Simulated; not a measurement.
# Timings for C6H5CuO: PBE and r²SCAN

C6H5CuO has 13 atoms, and is taken here as neutral and with spin multiplicity 3, which need not be its ground state. A run at the r²SCAN-D4/def2-TZVP level (292 basis functions) took 3.1 min, on 4 threads of an Intel Xeon at 2.5 GHz, building on an earlier run. Every run below took under five minutes.

Neighbour distances: Cu–C 1.77 to 2.20 Å, C–O 1.16 Å, C–C 1.43 Å, C–H 1.10 Å. Single points, computed with an electronic-structure code. Settings: def2-TZVP (292 functions); unrestricted; no search from other starts. Hardware for each run: 4 threads of an Intel Xeon at 2.5 GHz.

| Method | Energy (hartree) | Wall time | Notes |
| --- | --- | --- | --- |
| PBE-D4 | −1946.79687 | 4.7 min |  |
| r²SCAN-D4 | −1947.22773 | 3.1 min | started from an earlier run |

No ratio is drawn from the two times, since the runs differ in settings.

The r²SCAN-D4 run was launched with `dft run in.yaml --threads 4 --pin off --events-out ev --progress --plain --max-ram 4787MiB`.

Each time is the wall time of a single run on a shared host, where other jobs can slow it. The times of the program are those of a development build of December 2026. Results belong to these settings; their convergence is not shown here.
